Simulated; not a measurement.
# CdSi15O32 at 2 levels of theory: results, times and hardware

The system is a supercell of composition CdSi15O32 with a charge of −2 per cell. A run at the HSE06 level (48 atoms, 1×1×1 shifted k mesh) took 11 s, on one NVIDIA H100 GPU and 4 threads of an AMD EPYC 7R13 (Zen 3). Every run below took under a minute.

Cell: 48 atoms, edges of 8.389, 8.389 and 5.357 Å, angles of 90°, 7.85 Å³ per atom. Single points with forces, populations and analysis of states, run with an electronic-structure code. Settings: a 1×1×1 shifted k mesh; no spin polarisation; symmetry off. Each one ran with one NVIDIA H100 GPU and 4 threads of an AMD EPYC 7R13 (Zen 3).

| Method | Basis | Gap (eV) | Largest force (eV/Å) | Wall time |
| --- | --- | --- | --- | --- |
| r²SCAN | PAW, 500 eV | 6.29 | 0.297 | 3.6 s |
| HSE06 | PAW, 420 eV | 7.56 | 0.370 | 11 s |

No ratio is drawn from the two times, since the runs differ in settings.

The HSE06 run was launched with `dft run in.yaml --threads 4 --pin off --max-ram 42750MiB --runs-dir r --events-out ev --progress --plain --backend cuda --devices 0, --max-vram 37GiB`.

Each time is the wall time of a single run on a shared host, where other jobs can slow it. Other jobs may have used the GPU too. The times of the program are those of a development build of December 2026. Gaps lie between the cell's highest filled and lowest empty level on the k mesh. The 1×1×1 mesh is coarse, and a denser one would cost more. The results hold for the settings shown, and need not be converged.
